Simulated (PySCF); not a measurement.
# C2H10GeNSi: results and run times by method

C2H10GeNSi has 15 atoms, and is taken here with a charge of −1 and with spin multiplicity 1. An NMR calculation at the PBE0/pcSseg-1 level (166 basis functions) took 15 s in PySCF, on 1 thread of an Arm Neoverse V2. Every run below took under five minutes.

Neighbour distances include: Ge–N 1.93 Å, Ge–C 2.10 Å, Si–C 1.86 Å, C–N 1.44 Å. No bond of normal length joins C2H9GeNSi and H, which come within 2.00 Å. NMR calculations, computed with PySCF 2.14.0 (with in-house routines). Settings: density fitting.

| Method | Basis | Mean C shielding (ppm) | Mean H shielding (ppm) | HOMO–LUMO gap (eV) | Wall time | Hardware | Notes |
| --- | --- | --- | --- | --- | --- | --- | --- |
| revPBE | aug-pcSseg-1 (251 functions) | 161.1 | 28.83 | 2.08 | 96 s | 1 thread, Arm Neoverse N1 | also field gradients |
| PBE0 | pcSseg-1 (166 functions) | 169.4 | 29.25 | 5.38 | 15 s | 1 thread, Arm Neoverse V2 |  |

No ratio is drawn from the two times, since the runs differ in hardware and settings.

Times are wall-clock times, each measured once on a shared host, where other jobs can slow it. The results hold for the settings shown, and need not be converged.
